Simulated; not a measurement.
Timings for C3H6ClFSi: PBE, CCSD(T) and more

C3H6ClFSi (SMILES FC(=CCl)C[SiH3]) has 12 atoms, and is taken here as neutral and with spin multiplicity 1. A run at the CCSD(T)/def2-TZVPP level (292 basis functions) needed 7.0 s, on one NVIDIA H100 GPU and 2 threads of an AMD EPYC 7R13 (Zen 3). Every run below took under ten seconds.

Neighbour distances include: C–Cl 1.71 Å, Si–C 1.89 Å, C–F 1.35 Å, C–C 1.33 to 1.47 Å. Single points, run with an electronic-structure code. Each one ran with one NVIDIA H100 GPU and 2 threads of an AMD EPYC 7R13 (Zen 3).

Method     Basis                       Energy (hartree)  Correlation energy (hartree)  HOMO–LUMO gap (eV)  Dipole (D)  Wall time  Notes
PBE-D4     def2-TZVPP (292 functions)  −966.96602        –                             4.77                0.82        3.7 s      also forces
r²SCAN-D4  def2-TZVPP (292 functions)  −967.38075        –                             5.19                0.89        3.9 s      also forces
B3LYP-D4   def2-TZVPP (292 functions)  −967.60610        –                             6.46                0.86        4.8 s      also forces
PBE0-D4    def2-TZVPP (292 functions)  −967.04392        –                             6.89                –           3.6 s
ωB97X-V    def2-TZVPP (292 functions)  −967.36806        –                             11.35               –           6.0 s
B2PLYP     def2-TZVPP (292 functions)  −967.13372        –                             –                   –           3.6 s      14 frozen orbitals
MP2        def2-QZVPP (548 functions)  −966.21662        −1.13667                      –                   –           4.5 s      14 frozen orbitals
CCSD(T)    def2-TZVPP (292 functions)  −966.20223        −1.15342                      –                   –           7.0 s      14 frozen orbitals

No ratio to PBE-D4/def2-TZVPP is drawn for the higher levels, because of different settings or a GPU on a shared host.

The CCSD(T)/def2-TZVPP run was launched with:
    dft run in.yaml --threads 2 --pin off --events-out ev --progress --plain --max-ram 22528MiB --backend cuda --devices 0, --max-vram 18GiB

Each time is the wall time of a single run on a host shared with other jobs, which makes it rough. Other jobs may have used the GPU too. The program was a development build of December 2026, and later builds may differ in speed. Unless noted, its times include a search for a lower state from other starts. The results hold for the settings shown, and need not be converged.
